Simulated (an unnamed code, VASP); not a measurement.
# How long does r²SCAN take for SrMg?

The system is a crystal of composition SrMg. A run at the r²SCAN level (6 atoms, 7×7×2 k mesh) needed 12 min in VASP, with 1 MPI rank on an AMD EPYC (Zen 5).

Cell: 6 atoms, space group P3m1, edges of 4.120, 4.120 and 16.606 Å, angles of 90°, 90° and 120°, 40.68 Å³ per atom. Single point with forces and stress, computed with VASP 6.6.1. Settings: plane waves to 660 eV with PAW (Mg, Sr_sv); a 7×7×2 k mesh; no spin polarisation. r²SCAN took 12 min with 1 MPI rank on an AMD EPYC (Zen 5). Result: no gap, pressure 0.0 GPa, largest force 0.085 eV/Å.

The time of r²SCAN includes a first step with PBE, which took 2.3 min.

Another cell: 6 atoms, space group P3m1, edges of 4.173, 4.173 and 16.009 Å, angles of 90°, 90° and 120°, 40.23 Å³ per atom. Single point with forces and stress, computed with the unnamed code. Settings: plane waves to 420 eV with PAW; a 7×7×2 k mesh; no spin polarisation; PBE. Result: no gap, pressure 0.2 GPa, largest force 0.098 eV/Å.

Each step of the r²SCAN run was launched with `mpirun -np 1 vasp_std > vasp.out`.

Times are wall-clock times, each measured once on a host shared with other jobs, which makes it rough. Results belong to these settings; their convergence is not shown here.
